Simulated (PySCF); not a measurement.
# What ωB97X-D and B3LYP cost for C2H9F2NO2Si2

C2H9F2NO2Si2 (SMILES CO[SiH2]N[Si](F)(F)OC) has 18 atoms, and is taken here as neutral and with spin multiplicity 1. A run at the B3LYP/def2-SVP level (179 basis functions) needed 13 s in PySCF, on 1 thread of an Arm Neoverse V2. Every run below took under a minute.

Neighbour distances include: Si–F 1.60 to 1.61 Å, Si–O 1.60 to 1.61 Å, Si–N 1.70 to 1.75 Å, C–O 1.40 to 1.41 Å. NMR calculation, computed with PySCF 2.14.0 (with in-house routines). Settings: 6-31G* (152 functions); density fitting. ωB97X-D took 28 s on 1 thread of an Arm Neoverse V2. Result: mean C shielding 146.6 ppm, mean H shielding 28.76 ppm, HOMO–LUMO gap 12.79 eV.

The geometry is the same as above. Single point, computed with PySCF 2.14.0 (with in-house routines). Settings: def2-SVP (179 functions); density fitting. B3LYP took 13 s on 1 thread of an Arm Neoverse V2. Result: energy −1065.22531 hartree, HOMO–LUMO gap 8.46 eV, dipole 1.37 D.

Times are wall-clock times, each measured once on a shared host, where other jobs can slow it. Results belong to these settings; their convergence is not shown here.
